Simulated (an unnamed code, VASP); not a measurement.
ZnTlS2: results and run times by method

The system is a crystal of composition ZnTlS2. A run at the PBE0 level (4 atoms, 4×4×2 k mesh) finished in 14 min in VASP, with 1 MPI rank on an Intel Xeon Platinum 8488C (Sapphire Rapids).

Starting cell: 4 atoms, space group P-3m1, edges of 3.502, 3.502 and 6.543 Å, angles of 90°, 90° and 60°, 17.37 Å³ per atom. Relaxation of cell and atoms, computed with the unnamed code. Further output: DOS, Bader charges, populations and fields on a grid. Settings: plane waves to 420 eV with PAW; a 9×9×5 k mesh; no spin polarisation; started from an earlier run; PBE. Result: relaxed volume 20.98 Å³/atom, no gap.

The cell is the same as at the start above. Single point with forces and stress, computed with VASP 6.6.1. Settings: plane waves to 400 eV with PAW (S, Tl_d, Zn); a 4×4×2 k mesh; no spin polarisation. PBE0 took 14 min with 1 MPI rank on an Intel Xeon Platinum 8488C (Sapphire Rapids). Result: no gap, pressure 15.4 GPa, largest force 1.882 eV/Å.

The forces show that the atoms are well away from equilibrium. The time of PBE0 includes a first step with PBE, which took 9.3 s.

Each step of the PBE0 run was launched with:
    mpirun -np 1 vasp_std > vasp.out

Each time is the wall time of a single run on a host shared with other jobs, which makes it rough. The 4×4×2 mesh is coarse, and a denser one would cost more. The results hold for the settings shown, and need not be converged.
